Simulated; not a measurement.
C3H4N at 2 levels of theory: results, times and hardware

C3H4N (SMILES C1[C-]2CN12) has 8 atoms, and is taken here with a charge of −1 and with spin multiplicity 1. A run at the r²SCAN-D4/def2-SVPD level (112 basis functions) finished in 1.2 s, on 2 threads of an Intel Xeon Platinum 8259CL (Cascade Lake).

Neighbour distances: C–N 1.46 to 1.52 Å, C–C 1.50 Å, C–H 1.10 to 1.11 Å. Single points, computed with an electronic-structure code. Hardware for each run: 2 threads of an Intel Xeon Platinum 8259CL (Cascade Lake).

Method     Basis                      Energy (hartree)  Wall time  Notes
r²SCAN-D4  def2-SVPD (112 functions)  −171.11923        1.2 s      no search from other starts
HF         STO-3G (24 functions)      −167.97338        0.12 s

No ratio is drawn from the two times, since the runs differ in settings.

The r²SCAN-D4/def2-SVPD run was launched with:
    dft run input.yaml --threads 2 --pin off --max-ram 4350MiB --events-out events.jsonl --progress --plain --runs-dir runs

Times are wall-clock times, each measured once on a shared host, where other jobs can slow it. The times of the program are those of a development build of December 2026. Unless noted, its times include a search for a lower state from other starts. Results belong to these settings; their convergence is not shown here.
